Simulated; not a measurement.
# What PBE and r²SCAN cost for Zn5S3O2

The system is a crystal of composition Zn5S3O2. A run at the r²SCAN level (10 atoms, 10×10×10 k mesh) took 2.4 min, on 4 threads of an Intel Xeon 6975P-C (Granite Rapids). Every run below took under five minutes.

Cell: 10 atoms, space group I-4m2, edges of 12.757 Å, angles of 163.6°, 163.6° and 23.3°, 16.64 Å³ per atom. Single points with forces and stress, computed with an electronic-structure code. Settings: no spin polarisation. Each run used 4 threads of an Intel Xeon 6975P-C (Granite Rapids).

| Method | Basis | k mesh | Gap (eV) | Pressure (GPa) | Largest force (eV/Å) | Wall time | Notes |
| --- | --- | --- | --- | --- | --- | --- | --- |
| PBE | PAW, 420 eV | 6×6×6 | 0.84 | 0.0 | 0.003 | 3.8 s |  |
| r²SCAN | PAW, 500 eV | 10×10×10 | 1.29 | −3.3 | 0.090 | 2.4 min | also bands on a path, DOS, Bader charges, populations and fields on a grid |

No ratio is drawn from the two times, since the runs differ in settings.

The r²SCAN run was launched with `dft run input.yaml --threads 4 --pin off --max-ram 8192MiB --backend cpu --events-out ev --progress --plain --runs-dir out`.

Each time is the wall time of a single run on a host shared with other jobs, which makes it rough. The program was a development build of December 2026, and later builds may differ in speed. Gaps are read on the k mesh, which can miss the band edges. Results belong to these settings; their convergence is not shown here.
